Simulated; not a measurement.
# TiIn31O48: results and run times by method

The system is a supercell of composition TiIn31O48. A run at the r²SCAN level (80 atoms, 1×1×1 shifted k mesh) finished in 20 s, on one NVIDIA H100 GPU and 4 threads of an AMD EPYC 7R13 (Zen 3).

Cell: 80 atoms, edges of 10.161 Å, angles of 90°, 13.12 Å³ per atom. Single point with forces, populations and analysis of states, computed with an electronic-structure code. Settings: plane waves to 500 eV with PAW; a 1×1×1 shifted k mesh; spin-polarised; symmetry off. r²SCAN took 20 s on one NVIDIA H100 GPU and 4 threads of an AMD EPYC 7R13 (Zen 3). Result: no gap, largest force 0.153 eV/Å.

Starting cell: 80 atoms, edges of 10.161 Å, angles of 90°, 13.12 Å³ per atom. Its atoms' positions may differ from those above. Relaxation of the atoms, run with an electronic-structure code. Further output: populations. Settings: plane waves to 420 eV with PAW; a 1×1×1 shifted k mesh; spin-polarised; symmetry off. PBEsol took 28 s on one NVIDIA H100 GPU and 4 threads of an AMD EPYC 7R13 (Zen 3). Result: no gap.

The r²SCAN run was launched with `dft run in.yaml --threads 4 --pin off --max-ram 42750MiB --runs-dir r --events-out ev --progress --plain --backend cuda --devices 0, --max-vram 37GiB`.

Each time is the wall time of a single run on a host shared with other jobs, which makes it rough. Other jobs may have used the GPU too. The times of the program are those of a development build of December 2026. With spin, its times can include a search for a lower state. The 1×1×1 mesh is coarse, and a denser one would cost more. Some runs may not have reached the lowest state. The results hold for the settings shown, and need not be converged.
